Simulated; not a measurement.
SnGeNH2F at 2 levels of theory: results, times and hardware

SnGeNH2F (SMILES [NH]=[Ge]=[SnH][F]) has 6 atoms, and is taken here as neutral and with spin multiplicity 1. A run at the r²SCAN-D4/def2-SVP level (96 basis functions) needed 2.8 s, on 1 thread of an Intel Xeon Platinum 8259CL (Cascade Lake). Every run below took under ten seconds.

Neighbour distances include: Sn–Ge 2.95 Å, Sn–F 2.05 Å, Ge–N 1.63 Å, Sn–H 1.98 Å. Single points, computed with an electronic-structure code. Each run used 1 thread of an Intel Xeon Platinum 8259CL (Cascade Lake).

Method     Basis                    Energy (hartree)  HOMO–LUMO gap (eV)  Wall time  Notes
r²SCAN-D4  def2-SVP (96 functions)  −2446.70020       3.03                2.8 s      no search from other starts; core potential
HF         STO-3G (57 functions)    −8167.86450       –                   1.4 s

No ratio is drawn from the two times, since the runs differ in settings.

The r²SCAN-D4/def2-SVP run was launched with:
    dft run input.yaml --threads 1 --pin off --max-ram 2610MiB --events-out events.jsonl --progress --plain --runs-dir runs

Times are wall-clock times, each measured once on a shared host, where other jobs can slow it. The program was a development build of December 2026, and later builds may differ in speed. Unless noted, its times include a search for a lower state from other starts. Results belong to these settings; their convergence is not shown here.
